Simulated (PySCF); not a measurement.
# What revPBE and PBE0 cost for C5H9F3

C5H9F3 (SMILES CC(CF)C(F)CF) has 17 atoms, and is taken here as neutral and with spin multiplicity 1. An NMR calculation at the PBE0/pcSseg-1 level (181 basis functions) took 38 s in PySCF, on 1 thread of an Arm Neoverse N1. Every run below took under a minute.

Neighbour distances: C–F 1.37 to 1.38 Å, C–C 1.53 to 1.54 Å, C–H 1.09 to 1.10 Å. NMR calculations, run with PySCF 2.14.0 (with in-house routines). Settings: density fitting. Hardware for each run: 1 thread of an Arm Neoverse N1.

| Method | Basis | Mean C shielding (ppm) | Mean H shielding (ppm) | HOMO–LUMO gap (eV) | Wall time |
| --- | --- | --- | --- | --- | --- |
| revPBE | 6-31G* (130 functions) | 128.0 | 29.14 | 8.42 | 34 s |
| PBE0 | pcSseg-1 (181 functions) | 119.9 | 28.44 | 10.33 | 38 s |

No ratio is drawn from the two times, since the runs differ in settings.

Times are wall-clock times, each measured once on a shared host, where other jobs can slow it. Results belong to these settings; their convergence is not shown here.
